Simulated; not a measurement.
# C5H6AgNO: results and run times by method

C5H6AgNO (SMILES [OH][Ag-][n+]1ccccc1) has 14 atoms, and is taken here as neutral and with spin multiplicity 1. A run at the CCSD(T)/def2-TZVPP level (357 basis functions) finished in 19 s, on one NVIDIA H100 GPU and 2 threads of an AMD EPYC 7R13 (Zen 3).

Neighbour distances include: Ag–O 1.98 Å, Ag–N 2.11 Å, C–N 1.34 Å, C–C 1.38 Å. Single points, computed with an electronic-structure code. Settings: core potential. Each one ran with one NVIDIA H100 GPU and 2 threads of an AMD EPYC 7R13 (Zen 3).

| Method | Basis | Energy (hartree) | Correlation energy (hartree) | HOMO–LUMO gap (eV) | Dipole (D) | Wall time | Notes |
| --- | --- | --- | --- | --- | --- | --- | --- |
| LDA | def2-TZVPP (357 functions) | −468.24387 | – | 1.66 | – | 2.2 s |  |
| BLYP-D4 | def2-TZVPP (357 functions) | −471.14837 | – | 1.71 | – | 2.4 s |  |
| B97M-V | def2-TZVPP (357 functions) | −471.21994 | – | 2.08 | – | 3.6 s |  |
| r²SCAN-D4 | def2-TZVPP (357 functions) | −471.12632 | – | 1.95 | 8.72 | 3.5 s | also forces |
| HSE06-D4 | def2-TZVPP (357 functions) | −470.85573 | – | 2.99 | – | 2.6 s |  |
| PBE0-D4 | def2-TZVPP (357 functions) | −470.87445 | – | 3.76 | – | 2.4 s |  |
| r²SCAN0-D4 | def2-TZVPP (357 functions) | −471.03568 | – | 4.02 | – | 2.6 s |  |
| PBE-QIDH | def2-TZVPP (357 functions) | −470.75451 | – | – | – | 3.6 s | 7 frozen orbitals |
| MP2 | def2-QZVPP (667 functions) | −470.49695 | −2.10470 | – | – | 6.0 s | 7 frozen orbitals |
| RPA@PBE | def2-TZVPP (357 functions) | −471.12183 | −2.84637 | – | – | 6.0 s | 7 frozen orbitals |
| CCSD(T) | def2-TZVPP (357 functions) | −470.37321 | −1.99800 | – | – | 19 s | 7 frozen orbitals |

No ratio to LDA/def2-TZVPP is drawn for the higher levels, because of different settings or a GPU on a shared host.

The CCSD(T)/def2-TZVPP run was launched with `dft run in.yaml --threads 2 --pin off --events-out ev --progress --plain --max-ram 20480MiB --backend cuda --devices 0, --max-vram 18GiB`.

Each time is the wall time of a single run on a host shared with other jobs, which makes it rough. Other jobs may have used the GPU too. The program was a development build of December 2026, and later builds may differ in speed. Unless noted, its times include a search for a lower state from other starts. The results hold for the settings shown, and need not be converged.
